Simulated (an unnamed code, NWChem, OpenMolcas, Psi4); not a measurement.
# C4H6O2 at 19 levels of theory: results, times and hardware

C4H6O2 (SMILES C=CC(=O)OC) has 12 atoms, and is taken here as neutral and with spin multiplicity 1. A run at the CCSD(T)/def2-TZVPP level (270 basis functions) finished in 4.5 min in the unnamed code, on 4 threads of an Arm Neoverse V2.

Neighbour distances: C–O 1.20 to 1.42 Å, C–C 1.33 to 1.48 Å, C–H 1.08 to 1.09 Å. Single points, computed with the unnamed code. Each one ran with 4 threads of an Arm Neoverse V2.

| Method | Basis | Energy (hartree) | Correlation energy (hartree) | HOMO–LUMO gap (eV) | Dipole (D) | Wall time | Notes |
| --- | --- | --- | --- | --- | --- | --- | --- |
| LDA | def2-TZVPP (270 functions) | −304.07265 | – | 4.06 | – | 1.2 s |  |
| revPBE-D4 | def2-TZVPP (270 functions) | −306.52967 | – | 4.09 | – | 2.0 s |  |
| B97M-V | def2-TZVPP (270 functions) | −306.55286 | – | 4.78 | – | 8.5 s |  |
| r²SCAN-D4 | def2-TZVPP (270 functions) | −306.42786 | – | 4.56 | 1.60 | 4.8 s | also forces |
| BHLYP-D4 | def2-TZVPP (270 functions) | −306.42872 | – | 9.02 | – | 2.9 s |  |
| HSE06-D4 | def2-TZVPP (270 functions) | −306.23183 | – | 5.94 | – | 2.9 s |  |
| PBE0-D4 | def2-TZVPP (270 functions) | −306.24802 | – | 6.73 | – | 2.7 s |  |
| B2PLYP | def2-TZVPP (270 functions) | −306.35631 | – | – | – | 6.0 s | 6 frozen orbitals |
| MP2 | def2-QZVPP (522 functions) | −306.00507 | −1.18615 | – | – | 32 s | 6 frozen orbitals |
| RPA@PBE | def2-TZVPP (270 functions) | −306.49578 | −1.76002 | – | – | 6.0 s | 6 frozen orbitals |
| CCSD(T) | def2-TZVPP (270 functions) | −305.99269 | −1.18748 | – | – | 4.5 min | 6 frozen orbitals |

At the same numerical settings on the same kind of machine, B2PLYP/def2-TZVPP took about 4.8 times as long as LDA/def2-TZVPP, RPA@PBE/def2-TZVPP about 4.8 times and CCSD(T)/def2-TZVPP about 220 times. No ratio to LDA/def2-TZVPP is drawn for r²SCAN-D4/def2-TZVPP or MP2/def2-QZVPP, since the runs differ in settings.

Neighbour distances: C–O 1.20 to 1.42 Å, C–C 1.33 to 1.48 Å, C–H 1.08 to 1.09 Å. Single points, run with Psi4 1.11. Settings: 6-31G* (96 functions).

| Method | Energy (hartree) | Correlation energy (hartree) | HOMO–LUMO gap (eV) | Dipole (D) | Hardware | Notes |
| --- | --- | --- | --- | --- | --- | --- |
| PBE | −306.09445 | – | 4.11 | 1.46 | 1 thread, Intel Xeon Platinum 8488C (Sapphire Rapids) | also forces |
| r²SCAN | −306.28806 | – | 4.60 | 1.50 | 1 thread, Intel Xeon Platinum 8488C (Sapphire Rapids) |  |
| HF | −304.67803 | – | 13.66 | 1.62 | 1 thread, Intel Xeon at 2.5 GHz (Skylake/Cascade Lake) | also forces |
| HSE06 | −306.13950 | – | 6.02 | 1.49 | 1 thread, Intel Xeon 6975P-C (Granite Rapids) | also forces |
| B2PLYP | −306.14325 | – | – | – | 1 thread, Intel Xeon Platinum 8259CL (Cascade Lake) | 6 frozen orbitals; density fitting for correlation |
| MP2 | −305.52265 | −0.84462 | – | – | 1 thread, Intel Xeon at 2.5 GHz (Skylake/Cascade Lake) | 6 frozen orbitals |
| MP3 | −305.54764 | −0.86961 | – | – | 1 thread, Intel Xeon 6975P-C (Granite Rapids) | 6 frozen orbitals |
| CCSD | −305.56388 | −0.88586 | – | – | 1 thread, Intel Xeon at 2.5 GHz (Skylake/Cascade Lake) | 6 frozen orbitals |

MP2 gives 95 % of the correlation energy of CCSD.

The geometry is the same as just above. Single points, computed with NWChem 7.3.0. Settings: 6-31G* (96 functions).

| Method | Energy (hartree) | Correlation energy (hartree) | HOMO–LUMO gap (eV) | Dipole (D) | Hardware | Notes |
| --- | --- | --- | --- | --- | --- | --- |
| PBE | −306.09445 | – | – | – | 1 thread, Intel Xeon Platinum 8488C (Sapphire Rapids) | also forces |
| r²SCAN | −306.28800 | – | 4.60 | 1.50 | 1 thread, Intel Xeon Platinum 8488C (Sapphire Rapids) | also forces |
| HF | −304.67803 | – | 13.66 | 1.62 | 1 thread, Intel Xeon Platinum 8488C (Sapphire Rapids) | also forces |
| PBE0 | −306.11280 | – | 6.82 | 1.48 | 1 thread, Intel Xeon Platinum 8488C (Sapphire Rapids) | also forces |
| B2PLYP | −306.14328 | – | – | – | 1 thread, Intel Xeon Platinum 8259CL (Cascade Lake) | 6 frozen orbitals |
| MP2 | −305.52265 | −0.84462 | – | – | 1 thread, Intel Xeon Platinum 8488C (Sapphire Rapids) | 6 frozen orbitals; also forces |
| CCSD(T) | −305.59336 | −0.91533 | – | – | 1 thread, Intel Xeon Platinum 8488C (Sapphire Rapids) | 6 frozen orbitals |

MP2 gives 92 % of the correlation energy of CCSD(T).

The geometry is the same as just above. Single points, computed with OpenMolcas 26.06. Settings: 6-31G* (96 functions). Hardware for each run: 1 thread of an Arm Neoverse V1.

| Method | Energy (hartree) | Correlation energy (hartree) | HOMO–LUMO gap (eV) | Dipole (D) | Notes |
| --- | --- | --- | --- | --- | --- |
| PBE | −306.09445 | – | 4.11 | 1.46 | also forces |
| r²SCAN | −306.28803 | – | 4.60 | 1.50 | also forces |
| HF | −304.67803 | – | 13.66 | 1.62 | also forces |
| B3LYP | −306.46159 | – | 6.31 | 1.49 | also forces |
| B2PLYP | −306.14328 | – | – | – | 6 frozen orbitals |
| MP2 | −305.52265 | −0.84462 | – | – | 6 frozen orbitals |
| CCSD(T) | −305.59336 | −0.91533 | – | – | 6 frozen orbitals; Cholesky decomposition |

The CCSD(T)/def2-TZVPP run was launched with `dft run in.yaml --threads 4 --pin off --events-out ev --progress --plain --max-ram 10444MiB`.

Each time is the wall time of a single run on a host shared with other jobs, which makes it rough. The times of the unnamed code are those of a development build of December 2026. Unless noted, its times include a search for a lower state from other starts. Results belong to these settings; their convergence is not shown here.
